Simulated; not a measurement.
# MgYAg2: results and run times by method

The system is a crystal of composition MgYAg2. A relaxation of cell and atoms at the r²SCAN level (4 atoms, 12×12×12 k mesh) needed 46 s, on 1 thread of an Intel Xeon Platinum 8488C (Sapphire Rapids).

Starting cell: 4 atoms, space group Fm-3m, edges of 4.921 Å, angles of 60°, 21.06 Å³ per atom. Relaxations of cell and atoms, run with an electronic-structure code. Settings: a 12×12×12 k mesh; no spin polarisation.

| Method | Basis | Relaxed volume (Å³/atom) | Gap (eV) | Wall time | Hardware |
| --- | --- | --- | --- | --- | --- |
| PBE | PAW, 420 eV | 21.53 | none | 82 s | 1 thread, Arm Neoverse N1 |
| r²SCAN | PAW, 500 eV | 21.13 | none | 46 s | 1 thread, Intel Xeon Platinum 8488C (Sapphire Rapids) |

No cost ratio is given, since the runs differ in hardware and settings.

The r²SCAN run was launched with `dft run input.yaml --threads 1 --pin off --max-ram 2560MiB --backend cpu --events-out ev --progress --plain --runs-dir out`.

Times are wall-clock times, each measured once on a host shared with other jobs, which makes it rough. The times of the program are those of a development build of December 2026. Results belong to these settings; their convergence is not shown here.
